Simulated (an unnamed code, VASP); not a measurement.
The cost of calculations on Cu32O15

The system is a supercell of composition Cu32O15 with a charge of +2 per cell.

Cell: 47 atoms, edges of 8.520 Å, angles of 90°, 13.16 Å³ per atom. Single points with forces and stress, run with VASP 6.6.1. Settings: a 2×2×2 k mesh; no spin polarisation.

Method  Basis                Gap (eV)  Largest force (eV/Å)  Wall time  Hardware                            Notes
PBE     PAW (Cu, O), 520 eV  none      0.049                 6.3 min    4 MPI ranks, AMD EPYC 7R13 (Zen 3)
r²SCAN  PAW (Cu, O), 580 eV  none      0.055                 2.1 h      1 MPI rank, Intel Xeon              also field gradients

No ratio is drawn from the two times, since the runs differ in hardware and settings. The time of r²SCAN includes a first step with PBE, which took 54 min.

Another structure of this composition: 47 atoms, edges of 8.445 Å, angles of 90°, 12.81 Å³ per atom. Single point with forces, populations and analysis of states, run with the unnamed code. Settings: plane waves to 420 eV with PAW; a 1×1×1 shifted k mesh; no spin polarisation; symmetry off. HSE06 result: gap 0.38 eV, largest force 0.236 eV/Å.

At one k point in this cell, the results of HSE06 may be off.

The HSE06 run was launched with:
    dft run in.yaml --threads 8 --pin off --max-ram 118750MiB --runs-dir r --events-out ev --progress --plain --backend cuda --devices 0,

Each time is the wall time of a single run on a shared host, where other jobs can slow it. Gaps lie between the cell's highest filled and lowest empty level on the k mesh. The 1×1×1 mesh is coarse, and a denser one would cost more. Results belong to these settings; their convergence is not shown here.
